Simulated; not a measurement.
How long does CCSD(T) take for CH4FNSi?

CH4FNSi (SMILES FC=N[SiH3]) has 8 atoms, and is taken here as neutral and with spin multiplicity 1. A run at the CCSD(T)/def2-TZVPP level (191 basis functions) needed 37 s, on 2 threads of an AMD EPYC 9R14 (Zen 4). Every run below took under a minute.

Neighbour distances include: Si–N 1.74 Å, C–F 1.34 Å, C–N 1.23 Å, Si–H 1.48 to 1.49 Å. Single points, computed with an electronic-structure code. Hardware for each run: 2 threads of an AMD EPYC 9R14 (Zen 4).

Method      Basis                       Energy (hartree)  Correlation energy (hartree)  HOMO–LUMO gap (eV)  Dipole (D)  Wall time  Notes
BLYP-D4     def2-TZVPP (191 functions)  −484.65879        –                             5.07                –           1.4 s
revPBE-D4   def2-TZVPP (191 functions)  −484.58131        –                             5.09                –           1.4 s
B97M-V      def2-TZVPP (191 functions)  −484.56800        –                             5.81                –           6.0 s
r²SCAN-D4   def2-TZVPP (191 functions)  −484.56642        –                             5.58                1.87        3.5 s      also forces
HSE06-D4    def2-TZVPP (191 functions)  −484.34402        –                             6.81                –           1.9 s
PBE0-D4     def2-TZVPP (191 functions)  −484.35992        –                             7.61                –           1.7 s
r²SCANh-D4  def2-TZVPP (191 functions)  −484.55334        –                             6.53                –           3.1 s
B2PLYP      def2-TZVPP (191 functions)  −484.43800        –                             –                   –           3.3 s      8 frozen orbitals
MP2         def2-QZVPP (361 functions)  −483.91763        −0.78588                      –                   –           11 s       8 frozen orbitals
RPA@PBE     def2-TZVPP (191 functions)  −484.24363        −1.18537                      –                   –           3.2 s      8 frozen orbitals
CCSD(T)     def2-TZVPP (191 functions)  −483.89912        −0.78535                      –                   –           37 s       8 frozen orbitals

With matching settings and hardware, B2PLYP/def2-TZVPP took about 2.5 times as long as BLYP-D4/def2-TZVPP, RPA@PBE/def2-TZVPP about 2.3 times and CCSD(T)/def2-TZVPP about 27 times. No ratio to BLYP-D4/def2-TZVPP is drawn for r²SCAN-D4/def2-TZVPP or MP2/def2-QZVPP, since the runs differ in settings.

The CCSD(T)/def2-TZVPP run was launched with:
    dft run in.yaml --threads 2 --pin off --events-out ev --progress --plain --max-ram 4352MiB

Each time is the wall time of a single run on a host shared with other jobs, which makes it rough. The times of the program are those of a development build of December 2026. Unless noted, its times include a search for a lower state from other starts. The results hold for the settings shown, and need not be converged.
